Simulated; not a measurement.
# How long does PBE0 take for WSBr4?

WSBr4 has 6 atoms, and is taken here with a charge of +1 and with spin multiplicity 2. A run at the PBE0-D4/def2-TZVP level (269 basis functions) finished in 39 s, on 4 threads of an Arm Neoverse V1. Every run below took under five minutes.

Neighbour distances: W–Br 2.48 Å, W–S 2.12 Å. Single points, run with an electronic-structure code. Settings: def2-TZVP (269 functions); unrestricted; no search from other starts; core potential. Each run used 4 threads of an Arm Neoverse V1.

| Method | Energy (hartree) | Wall time | Notes |
| --- | --- | --- | --- |
| PBE-D4 | −10760.19421 | 16 s | started from an earlier run |
| BHLYP-D4 | −10761.62569 | 74 s | started from an earlier run |
| PBE0-D4 | −10760.48503 | 39 s |  |

No ratio to PBE-D4 is drawn for BHLYP-D4 or PBE0-D4, because of different settings or a start from an earlier run.

The PBE0-D4 run was launched with `dft run in.yaml --threads 4 --pin off --events-out ev --progress --plain --max-ram 4787MiB`.

Times are wall-clock times, each measured once on a shared host, where other jobs can slow it. The program was a development build of December 2026, and later builds may differ in speed. Results belong to these settings; their convergence is not shown here.
